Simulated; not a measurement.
# How long does r²SCAN take for Hf9Cu20O21?

The system is an interface cell of composition Hf9Cu20O21. A relaxation of the atoms at the r²SCAN+rVV10 level (50 atoms, 12×12×1 k mesh) took 2.2 min, on one NVIDIA H100 GPU and 4 threads of an AMD EPYC 7R13 (Zen 3). Every run below took under five minutes.

Starting cell: 50 atoms, edges of 9.443, 3.569 and 27.939 Å, angles of 90°, 90° and 100.9°. Relaxation of the atoms, computed with an electronic-structure code. Settings: plane waves to 500 eV with PAW (an earlier set); a 12×12×1 k mesh; no spin polarisation. r²SCAN+rVV10 took 2.2 min on one NVIDIA H100 GPU and 4 threads of an AMD EPYC 7R13 (Zen 3). Result: no gap.

Another structure of this composition, at the start: 50 atoms, edges of 9.491, 3.587 and 27.982 Å, angles of 90°, 90° and 100.9°. Relaxation of the atoms, computed with an electronic-structure code. Settings: plane waves to 420 eV with PAW (an earlier set); a 10×10×1 k mesh; no spin polarisation. PBE-D3(BJ) took 3.2 min on one NVIDIA H100 GPU and 4 threads of an AMD EPYC 7R13 (Zen 3). Result: no gap.

Times are wall-clock times, each measured once on a shared host, where other jobs can slow it. Other jobs may have used the GPU too. The program was a development build of December 2026, and later builds may differ in speed. The results hold for the settings shown, and need not be converged.
